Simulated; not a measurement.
# How long does CCSD(T) take for C2H6BN?

C2H6BN has 10 atoms, and is taken here as neutral and with spin multiplicity 1. A run at the CCSD(T)/def2-TZVPP level (208 basis functions) took 56 s, on 2 threads of an AMD EPYC 7B13 (Zen 3). Every run below took under a minute.

Neighbour distances include: C–N 1.30 to 1.36 Å, B–C 1.47 Å, N–H 1.02 Å, C–H 1.08 to 1.09 Å. Single points, computed with an electronic-structure code. Settings: def2-TZVPP (208 functions). Each one ran with 2 threads of an AMD EPYC 7B13 (Zen 3).
- PBE-D4: 1.9 s; energy −159.21349 hartree
- r²SCAN-D4: 3.2 s; energy −159.32628 hartree
- B3LYP-D4: 2.2 s; energy −159.44695 hartree
- PBE0-D4: 2.3 s; energy −159.22605 hartree, HOMO–LUMO gap 4.35 eV
- ωB97M-V: 6.0 s; energy −159.33487 hartree
- CCSD(T) (4 frozen orbitals): 56 s; energy −159.06401 hartree, correlation energy −0.72097 hartree

On like hardware and at like settings, r²SCAN-D4 took about 1.7 times as long as PBE-D4, ωB97M-V about 3.2 times and CCSD(T) about 30 times.

The CCSD(T) run was launched with `dft run in.yaml --threads 2 --pin off --events-out ev --progress --plain --max-ram 4352MiB`.

Times are wall-clock times, each measured once on a host shared with other jobs, which makes it rough. The times of the program are those of a development build of December 2026. Unless noted, its times include a search for a lower state from other starts. The results hold for the settings shown, and need not be converged.
